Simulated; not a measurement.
# What PBE and RPA@PBE cost for C2H5Br4NW

C2H5Br4NW has 13 atoms, and is taken here as neutral and with spin multiplicity 1. A run at the RPA@PBE/def2-SVP level (227 basis functions) took 26 s, on 2 threads of an AMD EPYC 7R13 (Zen 3), building on an earlier run. Every run below took under a minute.

Neighbour distances include: W–Br 2.48 to 2.49 Å, W–N 1.71 Å, C–N 1.42 Å, C–C 1.53 Å. Single points, computed with an electronic-structure code. Settings: no search from other starts; core potential; started from an earlier run.
- PBE-D4 (def2-SVP, 227 functions): 8.5 s on 2 threads of an AMD EPYC 7R13 (Zen 3); energy −10494.92865 hartree, HOMO–LUMO gap 1.46 eV
- r²SCAN-D4 (def2-TZVP, 355 functions): 14 s on one NVIDIA H100 GPU and 2 threads of an AMD EPYC 7R13 (Zen 3); energy −10497.90155 hartree, HOMO–LUMO gap 1.78 eV
- PBE0-D4 (def2-SVP, 227 functions): 17 s on 2 threads of an AMD EPYC 7R13 (Zen 3); energy −10495.22347 hartree, HOMO–LUMO gap 3.15 eV
- PBE-QIDH (def2-TZVP, 355 functions; 39 frozen orbitals; also forces): 28 s on one NVIDIA H100 GPU and 2 threads of an AMD EPYC 7R13 (Zen 3); energy −10495.24677 hartree
- MP2 (def2-SVP, 227 functions; 39 frozen orbitals): 24 s on 2 threads of an AMD EPYC 7R13 (Zen 3); energy −10489.74054 hartree, correlation energy −1.79920 hartree
- RPA@PBE (def2-SVP, 227 functions; 39 frozen orbitals): 26 s on 2 threads of an AMD EPYC 7R13 (Zen 3); energy −10490.36924 hartree, correlation energy −2.53710 hartree

No ratio to PBE-D4/def2-SVP is drawn for the higher levels, because of different hardware or settings or a start from an earlier run. A busy host probably lengthened the runs of r²SCAN-D4/def2-TZVP and PBE-QIDH/def2-TZVP.

The RPA@PBE/def2-SVP run was launched with `dft run in.yaml --threads 2 --pin off --events-out ev --progress --plain --max-ram 32768MiB --backend cpu`.

Times are wall-clock times, each measured once on a shared host, where other jobs can slow it. Other jobs may have used the GPU too. The program was a development build of December 2026, and later builds may differ in speed. The results hold for the settings shown, and need not be converged.
